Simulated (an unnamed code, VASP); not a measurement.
# The cost of calculations on Ag2ZnSiSe4

The system is a crystal of composition Ag2ZnSiSe4. A relaxation of cell and atoms at the r²SCAN+rVV10 level (8 atoms, 6×6×6 k mesh) finished in 4.3 h in VASP, with 1 MPI rank on an Intel Xeon.

Starting cell: 8 atoms, space group I-4, edges of 6.842 Å, angles of 129.2°, 129.2° and 74.8°, 23.46 Å³ per atom. Relaxation of cell and atoms, computed with VASP 6.6.1. Settings: plane waves to 550 eV with PAW (Ag, Se, Si, Zn); a 6×6×6 k mesh; no spin polarisation. r²SCAN+rVV10 took 4.3 h with 1 MPI rank on an Intel Xeon. Result: relaxed volume 23.79 Å³/atom, gap 1.38 eV.

The time of r²SCAN+rVV10 includes a first relaxation with PBE, which took 33 min.

Starting cell: 8 atoms, space group P1, edges of 6.812, 6.819 and 6.890 Å, angles of 128.7°, 129.5° and 74.8°, 23.46 Å³ per atom. Relaxation of cell and atoms, computed with the unnamed code. Settings: plane waves to 420 eV with PAW; a 4×4×4 k mesh; no spin polarisation; PBEsol. Result: relaxed volume 23.47 Å³/atom, gap 0.78 eV.

Each step of the r²SCAN+rVV10 run was launched with `mpirun -np 1 vasp_std > vasp.out`.

Each time is the wall time of a single run on a shared host, where other jobs can slow it. Gaps are read on the k mesh, which can miss the band edges. Results belong to these settings; their convergence is not shown here.
